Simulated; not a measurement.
# CaGa35N35: results and run times by method

The system is a supercell of composition CaGa35N35 with a charge of +1 per cell. A run at the HSE06 level (71 atoms, 1×1×1 shifted k mesh) needed 64 s, on one NVIDIA H100 GPU and 4 threads of an AMD EPYC 7R13 (Zen 3), building on an earlier run.

Cell: 71 atoms, edges of 9.656, 9.656 and 10.487 Å, angles of 90°, 90° and 120°, 11.93 Å³ per atom. Single points with forces, run with an electronic-structure code. Settings: spin-polarised; total moment held. Hardware for each run: one NVIDIA H100 GPU and 4 threads of an AMD EPYC 7R13 (Zen 3).

| Method | Basis | k mesh | Gap (eV) | Largest force (eV/Å) | Net moment (μB) | Wall time | Notes |
| --- | --- | --- | --- | --- | --- | --- | --- |
| PBE | PAW (an earlier set), 420 eV | 1×1×1 shifted | 0.65 | 0.010 | 1.00 | 4.9 s | started from an earlier run |
| r²SCAN | PAW (an earlier set), 500 eV | 2×2×2 shifted | 0.87 | 0.300 | 1.00 | 9.0 s |  |
| HSE06 | PAW (an earlier set), 420 eV | 1×1×1 shifted | 1.47 | 0.431 | 1.00 | 64 s | started from an earlier run; also populations, field gradients and analysis of states |

No ratio to PBE is drawn for r²SCAN or HSE06, since the runs differ in settings. The gap is 0.82 eV wider with HSE06 than with PBE.

Each time is the wall time of a single run on a shared host, where other jobs can slow it. Other jobs may have used the GPU too. The times of the program are those of a development build of December 2026. With spin, its times can include a search for a lower state. Gaps lie between the cell's highest filled and lowest empty level on the k mesh. The 1×1×1 mesh is coarse, and a denser one would cost more. The results hold for the settings shown, and need not be converged.
